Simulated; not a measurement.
# How long does CCSD(T) take for C2H4GaNaO?

C2H4GaNaO has 9 atoms, and is taken here as neutral and with spin multiplicity 1. A run at the CCSD(T)/def2-SVP level (109 basis functions) needed 6.9 s, on 2 threads of an AMD EPYC 9R45 (Zen 5). Every run below took under ten seconds.

Neighbour distances include: Na–Ga 3.15 Å, Ga–O 1.98 Å, Ga–C 2.17 Å, Na–O 2.07 Å. Single points, run with an electronic-structure code. Each run used 2 threads of an AMD EPYC 9R45 (Zen 5).

| Method | Basis | Energy (hartree) | Correlation energy (hartree) | HOMO–LUMO gap (eV) | Dipole (D) | Wall time | Notes |
| --- | --- | --- | --- | --- | --- | --- | --- |
| PBE0 | def2-TZVPD (239 functions) | −2240.54411 | – | 3.34 | 7.14 | 5.1 s | also forces |
| MP2 | def2-TZVPP (229 functions) | −2239.08182 | −0.96796 | – | – | 3.9 s | 13 frozen orbitals |
| CCSD(T) | def2-SVP (109 functions) | −2238.34957 | −0.72200 | – | – | 6.9 s | 13 frozen orbitals |

No ratio to PBE0/def2-TZVPD is drawn for MP2/def2-TZVPP or CCSD(T)/def2-SVP, since the runs differ in settings.

Another geometry was used too. Neighbour distances include: Na–Ga 2.79 Å, Ga–O 1.96 Å, Ga–C 2.25 Å, Na–O 1.92 Å. Single point, computed with an electronic-structure code. Settings: def2-SVP (109 functions); no search from other starts. r²SCAN-D4 took 1.1 s on 2 threads of an AMD EPYC 9R45 (Zen 5). Result: energy −2240.45896 hartree.

The CCSD(T)/def2-SVP run was launched with `dft run input.yaml --threads 2 --pin off --max-ram 4350MiB --events-out events.jsonl --progress --plain --runs-dir runs`.

Each time is the wall time of a single run on a shared host, where other jobs can slow it. The program was a development build of December 2026, and later builds may differ in speed. Unless noted, its times include a search for a lower state from other starts. Results belong to these settings; their convergence is not shown here.
